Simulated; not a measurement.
# SnGeH3F3: results and run times by method

SnGeH3F3 has 8 atoms, and is taken here as neutral and with spin multiplicity 1. A run at the r²SCAN-D4/def2-SVP level (115 basis functions) finished in 2.9 s, on 2 threads of an Intel Xeon Platinum 8259CL (Cascade Lake). Every run below took under ten seconds.

Neighbour distances: Sn–F 2.10 Å, Ge–F 1.86 to 1.88 Å. No bond of normal length joins its 5 pieces, which come within 0.87 Å. Single points, computed with an electronic-structure code. Hardware for each run: 2 threads of an Intel Xeon Platinum 8259CL (Cascade Lake).
- r²SCAN-D4 (def2-SVP, 115 functions; no search from other starts; core potential): 2.9 s; energy −2592.11046 hartree, HOMO–LUMO gap 3.11 eV
- HF (STO-3G, 63 functions): 1.5 s; energy −8310.63254 hartree

No cost ratio is given, since the runs differ in settings.

The r²SCAN-D4/def2-SVP run was launched with `dft run input.yaml --threads 2 --pin off --max-ram 4350MiB --events-out events.jsonl --progress --plain --runs-dir runs`.

Each time is the wall time of a single run on a host shared with other jobs, which makes it rough. The times of the program are those of a development build of December 2026. Unless noted, its times include a search for a lower state from other starts. Results belong to these settings; their convergence is not shown here.
